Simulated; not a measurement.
Timings for Cd4Se3: PBE, MP2 and more

Cd4Se3 has 7 atoms, and is taken here with a charge of +1 and with spin multiplicity 2. A run at the MP2/def2-SVP level (220 basis functions) finished in 56 s, on 4 threads of an Arm Neoverse N1, building on an earlier run. Every run below took under a minute.

Neighbour distances: Cd–Cd 2.81 to 3.31 Å, Cd–Se 2.49 to 2.67 Å, Se–Se 2.27 Å. Single points, computed with an electronic-structure code. Settings: unrestricted; no search from other starts; core potential; started from an earlier run. Hardware for each run: 4 threads of an Arm Neoverse N1.

Method     Basis                      Energy (hartree)  Correlation energy (hartree)  Wall time  Notes
PBE-D4     def2-SVP (220 functions)   −7873.60492       –                             17 s
r²SCAN-D4  def2-TZVP (304 functions)  −7875.89112       –                             58 s
PBE0-D4    def2-SVP (220 functions)   −7873.78297       –                             35 s
MP2        def2-SVP (220 functions)   −7868.08912       −2.16854                      56 s       27 frozen orbitals

No ratio to PBE-D4/def2-SVP is drawn for r²SCAN-D4/def2-TZVP, PBE0-D4/def2-SVP or MP2/def2-SVP, because of different settings or a start from an earlier run.

The MP2/def2-SVP run was launched with:
    dft run in.yaml --threads 4 --pin off --events-out ev --progress --plain --max-ram 6963MiB

Times are wall-clock times, each measured once on a shared host, where other jobs can slow it. The times of the program are those of a development build of December 2026. Results belong to these settings; their convergence is not shown here.
